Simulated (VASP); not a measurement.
# How long does r²SCAN take for TaTl?

The system is a crystal of composition TaTl. A run at the r²SCAN level (2 atoms, 8×8×8 k mesh) finished in 2.4 min in VASP, with 1 MPI rank on an Intel Xeon Platinum 8481C (Sapphire Rapids). Every run below took under five minutes.

Starting cell: 2 atoms, space group Fm-3m, edges of 4.036 Å, angles of 60°, 23.24 Å³ per atom. Relaxation of cell and atoms, run with VASP 6.6.1. Settings: plane waves to 600 eV with PAW (Ta_pv, Tl_d); a 16×16×16 k mesh; no spin polarisation. PBE took 3.4 min with 1 MPI rank on an Intel Xeon Platinum 8259CL (Cascade Lake). Result: relaxed volume 22.97 Å³/atom, no gap.

Another cell: 2 atoms, space group Fm-3m, edges of 3.941 Å, angles of 60°, 21.64 Å³ per atom. Single point with fields on a grid, computed with VASP 6.6.1. Settings: plane waves to 550 eV with PAW (Ta_pv, Tl_d); an 8×8×8 k mesh; no spin polarisation. r²SCAN took 2.4 min with 1 MPI rank on an Intel Xeon Platinum 8481C (Sapphire Rapids). Result: no gap, pressure 5.5 GPa.

The time of r²SCAN includes a first step with PBE, which took 31 s.

Each step of the r²SCAN run was launched with `mpirun -np 1 vasp_std > vasp.out`.

Times are wall-clock times, each measured once on a host shared with other jobs, which makes it rough. The results hold for the settings shown, and need not be converged.
